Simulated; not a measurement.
# How long does RPA@PBE take for SbN?

SbN (SMILES [N]#[Sb]) has 2 atoms, and is taken here as neutral and with spin multiplicity 1. A run at the RPA@PBE/def2-TZVPP level (81 basis functions) needed 1.1 s, on 2 threads of an AMD EPYC 7R13 (Zen 3).

Neighbour distances: Sb–N 1.80 Å. Single points, run with an electronic-structure code. Settings: def2-TZVPP (81 functions); core potential. Hardware for each run: 2 threads of an AMD EPYC 7R13 (Zen 3).

| Method | Energy (hartree) | Correlation energy (hartree) | HOMO–LUMO gap (eV) | Dipole (D) | Wall time | Notes |
| --- | --- | --- | --- | --- | --- | --- |
| BLYP-D4 | −294.91207 | – | 3.10 | – | 0.56 s |  |
| revPBE-D4 | −294.99493 | – | 3.15 | – | 0.45 s |  |
| B97M-V | −294.93159 | – | 3.60 | – | 1.7 s |  |
| r²SCAN-D4 | −295.01114 | – | 3.50 | 3.61 | 1.2 s | also forces |
| HSE06-D4 | −294.87957 | – | 4.45 | – | 0.66 s |  |
| PBE0-D4 | −294.88344 | – | 5.22 | – | 0.61 s |  |
| r²SCAN0-D4 | −294.95684 | – | 5.42 | – | 1.0 s |  |
| B2PLYP | −294.72094 | – | – | – | 1.6 s | 5 frozen orbitals |
| RPA@PBE | −294.37457 | −0.78252 | – | – | 1.1 s | 5 frozen orbitals |

On like hardware and at like settings, r²SCAN0-D4 took about 0.61 times as long as B97M-V, B2PLYP about as long and RPA@PBE about 0.66 times. A ratio under one can come from fewer iterations or a quieter host. No ratio to B97M-V is drawn for HSE06-D4 or PBE0-D4, because of a very short run.

The RPA@PBE run was launched with `dft run in.yaml --threads 2 --pin off --events-out ev --progress --plain --max-ram 32768MiB --backend cpu`.

Times are wall-clock times, each measured once on a shared host, where other jobs can slow it. The times of the program are those of a development build of December 2026. Unless noted, its times include a search for a lower state from other starts. Results belong to these settings; their convergence is not shown here.
